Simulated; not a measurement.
# C2H4OSi at 6 levels of theory: results, times and hardware

C2H4OSi has 8 atoms, and is taken here as neutral and with spin multiplicity 1. A run at the CCSD(T)/def2-TZVPP level (191 basis functions) needed 59 s, on 2 threads of an Arm Neoverse V2.

Neighbour distances include: Si–O 1.76 Å, Si–C 1.85 to 2.13 Å, C–O 1.37 Å, C–C 1.35 Å. No bond of normal length joins C2H2OSi and H2, which come within 2.65 Å. Single points, run with an electronic-structure code. Settings: def2-TZVPP (191 functions). Each one ran with 2 threads of an Arm Neoverse V2.

| Method | Energy (hartree) | Correlation energy (hartree) | HOMO–LUMO gap (eV) | Wall time | Notes |
| --- | --- | --- | --- | --- | --- |
| PBE-D4 | −442.99157 | – | – | 2.3 s |  |
| r²SCAN-D4 | −443.20179 | – | – | 4.8 s |  |
| B3LYP-D4 | −443.34919 | – | – | 3.2 s |  |
| PBE0-D4 | −443.01888 | – | 4.81 | 3.1 s |  |
| ωB97M-V | −443.24146 | – | – | 9.5 s |  |
| CCSD(T) | −442.56743 | −0.73250 | – | 59 s | 8 frozen orbitals |

With matching settings and hardware, r²SCAN-D4 took about 2.1 times as long as PBE-D4, ωB97M-V about 4.2 times and CCSD(T) about 26 times.

The CCSD(T) run was launched with `dft run in.yaml --threads 2 --pin off --events-out ev --progress --plain --max-ram 4352MiB`.

Each time is the wall time of a single run on a host shared with other jobs, which makes it rough. The program was a development build of December 2026, and later builds may differ in speed. Unless noted, its times include a search for a lower state from other starts. Results belong to these settings; their convergence is not shown here.
